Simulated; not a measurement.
# InGaNHF2 at 2 levels of theory: results, times and hardware

InGaNHF2 has 6 atoms, and is taken here as neutral and with spin multiplicity 1. A run at the r²SCAN-D4/def2-SVP level (105 basis functions) finished in 0.94 s, on 2 threads of an Intel Xeon 6975P-C (Granite Rapids). Every run below took under ten seconds.

Neighbour distances: In–N 2.23 Å, Ga–F 1.95 Å, N–F 1.48 Å, N–H 1.02 Å. No bond of normal length joins GaF and InNHF, which come within 2.45 Å. Single points, computed with an electronic-structure code. Each one ran with 2 threads of an Intel Xeon 6975P-C (Granite Rapids).
- r²SCAN-D4 (def2-SVP, 105 functions; no search from other starts; core potential): 0.94 s; energy −2369.53562 hartree, HOMO–LUMO gap 2.90 eV
- HF (STO-3G, 61 functions): 2.1 s; energy −7834.03792 hartree

No cost ratio is given, since the runs differ in settings.

The r²SCAN-D4/def2-SVP run was launched with `dft run input.yaml --threads 2 --pin off --max-ram 4350MiB --events-out events.jsonl --progress --plain --runs-dir runs`.

Each time is the wall time of a single run on a shared host, where other jobs can slow it. The times of the program are those of a development build of December 2026. Unless noted, its times include a search for a lower state from other starts. The results hold for the settings shown, and need not be converged.
